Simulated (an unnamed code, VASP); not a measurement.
# SrAu2Te2: PBEsol and r²SCAN

The system is a crystal of composition SrAu2Te2. A relaxation of cell and atoms at the r²SCAN+rVV10 level (10 atoms, 6×6×2 k mesh) needed 2.3 min in the unnamed code, on 4 threads of an Arm Neoverse V1.

Starting cell: 10 atoms, space group P6_3/mmc, edges of 4.623, 4.623 and 17.961 Å, angles of 90°, 90° and 120°, 33.24 Å³ per atom. Relaxation of cell and atoms, computed with the unnamed code. Settings: plane waves to 500 eV with PAW; a 6×6×2 k mesh; no spin polarisation. r²SCAN+rVV10 took 2.3 min on 4 threads of an Arm Neoverse V1. Result: relaxed volume 31.93 Å³/atom, no gap.

The cell is the same as at the start above. Single point with forces and stress, computed with VASP 6.6.1. Settings: plane waves to 500 eV with PAW (Au, Sr_sv, Te); a 6×6×2 k mesh; no spin polarisation; PBEsol. Result: gap 0.14 eV, pressure 0.0 GPa, largest force 0.012 eV/Å.

The r²SCAN+rVV10 run was launched with `dft run input.yaml --threads 4 --pin off --max-ram 4608MiB --backend cpu --events-out ev --progress --plain --runs-dir out`.

Times are wall-clock times, each measured once on a shared host, where other jobs can slow it. The unnamed code was a development build of December 2026, and later builds may differ in speed. Gaps are read on the k mesh, which can miss the band edges. Results belong to these settings; their convergence is not shown here.
